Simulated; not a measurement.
# In11Se12 at 3 levels of theory: results, times and hardware

The system is a supercell of composition In11Se12 with a charge of −2 per cell. A run at the HSE06 level (23 atoms, 1×1×1 shifted k mesh) took 1.7 min, on 8 threads of an Intel Xeon Platinum 8488C (Sapphire Rapids), building on an earlier run. Every run below took under five minutes.

Cell: 23 atoms, edges of 7.947, 11.921 and 8.447 Å, angles of 76.4°, 76.4° and 60°, 29.00 Å³ per atom. Single points with forces, run with an electronic-structure code. Settings: a 1×1×1 shifted k mesh; spin-polarised; total moment held.

| Method | Basis | Gap (eV) | Largest force (eV/Å) | Net moment (μB) | Wall time | Hardware | Notes |
| --- | --- | --- | --- | --- | --- | --- | --- |
| LDA | PAW (an earlier set), 420 eV | 0.16 | 0.155 | 1.00 | 4.5 s | 1 × NVIDIA H100 + 2 threads, AMD EPYC 7R13 (Zen 3) |  |
| r²SCAN | PAW (an earlier set), 500 eV | 0.45 | 0.252 | 1.00 | 5.4 s | 1 × NVIDIA H100 + 2 threads, AMD EPYC 7R13 (Zen 3) |  |
| HSE06 | PAW (an earlier set), 420 eV | – | 0.260 | – | 1.7 min | 8 threads, Intel Xeon Platinum 8488C (Sapphire Rapids) | started from an earlier run; also populations, field gradients and analysis of states |
| HSE06 | PAW (an earlier set), 420 eV | – | 0.260 | – | 46 s | 1 × NVIDIA H100 + 2 threads, AMD EPYC 7R13 (Zen 3) | started from an earlier run; also populations, field gradients and analysis of states |

No ratio to LDA is drawn for r²SCAN, HSE06 (CPU) or HSE06 (GPU), since the runs differ in hardware or settings. At one k point in this cell, the results of HSE06 (CPU) and HSE06 (GPU) may be off.

The HSE06 (CPU) run was launched with `dft run input.yaml --threads 8 --pin off --max-ram 19783MiB --backend cpu --events-out ev --progress --plain --runs-dir out`.

Each time is the wall time of a single run on a shared host, where other jobs can slow it. Other jobs may have used the GPU too. The program was a development build of December 2026, and later builds may differ in speed. With spin, its times can include a search for a lower state. Gaps lie between the cell's highest filled and lowest empty level on the k mesh. The 1×1×1 mesh is coarse, and a denser one would cost more. Results belong to these settings; their convergence is not shown here.
